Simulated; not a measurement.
# What r²SCAN and CCSD(T) cost for C4H10AlFO

C4H10AlFO (SMILES CCC(C)[O][AlH][F]) has 17 atoms, and is taken here as neutral and with spin multiplicity 1. A run at the CCSD(T)/def2-SVP level (152 basis functions) needed 34 s, on 4 threads of an Arm Neoverse V2. Every run below took under a minute.

Neighbour distances include: Al–F 1.67 Å, Al–O 1.69 Å, C–O 1.41 Å, C–C 1.52 to 1.53 Å. Single points, run with an electronic-structure code. Each run used 4 threads of an Arm Neoverse V2.

| Method | Basis | Energy (hartree) | Correlation energy (hartree) | HOMO–LUMO gap (eV) | Dipole (D) | Wall time | Notes |
| --- | --- | --- | --- | --- | --- | --- | --- |
| PBE0 | def2-SVPD (230 functions) | −575.28024 | – | 7.72 | 1.25 | 6.6 s | also forces |
| MP2 | def2-TZVPP (368 functions) | −575.05923 | −1.26692 | – | – | 9.0 s | 11 frozen orbitals |
| CCSD(T) | def2-SVP (152 functions) | −574.41831 | −1.10256 | – | – | 34 s | 11 frozen orbitals |

No ratio to PBE0/def2-SVPD is drawn for MP2/def2-TZVPP or CCSD(T)/def2-SVP, since the runs differ in settings.

Another geometry was used too. Neighbour distances include: Al–F 1.65 Å, Al–O 1.64 Å, C–O 1.40 Å, C–C 1.52 to 1.53 Å. Single point, run with an electronic-structure code. Settings: def2-SVP (152 functions); no search from other starts. r²SCAN-D4 took 1.9 s on 4 threads of an Arm Neoverse V2. Result: energy −575.52682 hartree.

The CCSD(T)/def2-SVP run was launched with `dft run input.yaml --threads 4 --pin off --max-ram 7830MiB --events-out events.jsonl --progress --plain --runs-dir runs`.

Each time is the wall time of a single run on a host shared with other jobs, which makes it rough. The times of the program are those of a development build of December 2026. Unless noted, its times include a search for a lower state from other starts. The results hold for the settings shown, and need not be converged.
